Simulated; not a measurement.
# Timings for CoF2: PBE, CCSD(T) and more

CoF2 has 3 atoms, and is taken here as neutral and with spin multiplicity 4, which need not be its ground state. A run at the CCSD(T)/def2-TZVPP level (126 basis functions) finished in 64 s, on 4 threads of an Arm Neoverse V2, building on an earlier run.

Neighbour distances: Co–F 1.73 Å. Single points, run with an electronic-structure code. Settings: unrestricted; started from an earlier run. Each run used 4 threads of an Arm Neoverse V2.

| Method | Basis | Energy (hartree) | Correlation energy (hartree) | Wall time | Notes |
| --- | --- | --- | --- | --- | --- |
| LDA | def2-TZVP (107 functions) | −1578.79191 | – | 2.2 s | no search from other starts |
| PBE-D4 | def2-TZVP (107 functions) | −1582.19765 | – | 4.1 s | no search from other starts |
| B97M-V | def2-TZVP (107 functions) | −1582.24492 | – | 13 s | no search from other starts |
| r²SCAN-D4 | def2-TZVP (107 functions) | −1582.52429 | – | 16 s | no search from other starts |
| HF | def2-TZVP (107 functions) | −1580.45378 | – | 2.8 s | no search from other starts |
| CAM-B3LYP-D4 | def2-TZVP (107 functions) | −1582.66244 | – | 7.5 s | no search from other starts |
| PBE0-D4 | def2-TZVP (107 functions) | −1582.19715 | – | 15 s |  |
| B2PLYP | def2-TZVP (107 functions) | −1582.29875 | – | 25 s | 7 frozen orbitals; no search from other starts |
| MP2 | def2-TZVP (107 functions) | −1581.43461 | −0.98082 | 1.5 s | 7 frozen orbitals; no search from other starts |
| RPA@PBE | def2-TZVP (107 functions) | −1581.79816 | −1.49581 | 11 s | 7 frozen orbitals; no search from other starts |
| CCSD(T) | def2-TZVPP (126 functions) | −1581.57239 | −1.11248 | 64 s | 7 frozen orbitals; no search from other starts |

No ratio to PBE-D4/def2-TZVP is drawn for the higher levels, because of different settings or a start from an earlier run.

The CCSD(T)/def2-TZVPP run was launched with `dft run in.yaml --threads 4 --pin off --events-out ev --progress --plain --max-ram 3916MiB`.

Times are wall-clock times, each measured once on a shared host, where other jobs can slow it. The times of the program are those of a development build of December 2026. Unless noted, its times include a search for a lower state from other starts. The results hold for the settings shown, and need not be converged.
